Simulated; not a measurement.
# Timings for C2H8InS: HF and r²SCAN

C2H8InS (SMILES C[CH2][InH][SH2+]) has 12 atoms, and is taken here with a charge of +1 and with spin multiplicity 1. A run at the r²SCAN-D4/def2-SVP level (112 basis functions) took 2.2 s, on 2 threads of an Intel Xeon Platinum 8259CL (Cascade Lake). Every run below took under ten seconds.

Neighbour distances include: In–S 2.84 Å, In–C 2.32 Å, C–C 1.50 Å, In–H 1.80 Å. Single points, run with an electronic-structure code. Each one ran with 2 threads of an Intel Xeon Platinum 8259CL (Cascade Lake).
- r²SCAN-D4 (def2-SVP, 112 functions; no search from other starts; core potential): 2.2 s; energy −668.89216 hartree, HOMO–LUMO gap 4.31 eV
- HF (STO-3G, 54 functions): 0.70 s; energy −6155.37542 hartree

No ratio is drawn from the two times, since the runs differ in settings.

The r²SCAN-D4/def2-SVP run was launched with `dft run input.yaml --threads 2 --pin off --max-ram 4350MiB --events-out events.jsonl --progress --plain --runs-dir runs`.

Times are wall-clock times, each measured once on a host shared with other jobs, which makes it rough. The times of the program are those of a development build of December 2026. Unless noted, its times include a search for a lower state from other starts. The results hold for the settings shown, and need not be converged.
